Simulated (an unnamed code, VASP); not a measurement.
# K30Sn2F32 at 2 levels of theory: results, times and hardware

The system is a supercell of composition K30Sn2F32. A run at the HSE06 level (64 atoms, 1×1×1 shifted k mesh) finished in 2.4 min in the unnamed code, on one NVIDIA GB300 GPU and 8 threads of an Arm Neoverse V2.

Cell: 64 atoms, edges of 10.612 Å, angles of 90°, 18.67 Å³ per atom. Single point with forces, populations and analysis of states, computed with the unnamed code. Settings: plane waves to 420 eV with PAW; a 1×1×1 shifted k mesh; no spin polarisation; symmetry off. HSE06 took 2.4 min on one NVIDIA GB300 GPU and 8 threads of an Arm Neoverse V2. Result: gap 0.02 eV, largest force 0.071 eV/Å.

At one k point in this cell, the results of HSE06 may be off.

The cell is the same as above. Single point with forces and stress, run with VASP 6.6.1. Settings: plane waves to 520 eV with PAW (F, K_sv, Sn_d); a 1×1×1 shifted k mesh; no spin polarisation; symmetry off; PBEsol. Result: no gap, pressure 0.6 GPa, largest force 0.051 eV/Å.

The HSE06 run was launched with `dft run in.yaml --threads 8 --pin off --max-ram 118750MiB --runs-dir r --events-out ev --progress --plain --backend cuda --devices 0,`.

Each time is the wall time of a single run on a host shared with other jobs, which makes it rough. Other jobs may have used the GPU too. The times of the unnamed code are those of a development build of December 2026. Gaps lie between the cell's highest filled and lowest empty level on the k mesh. The 1×1×1 mesh is coarse, and a denser one would cost more. Results belong to these settings; their convergence is not shown here.
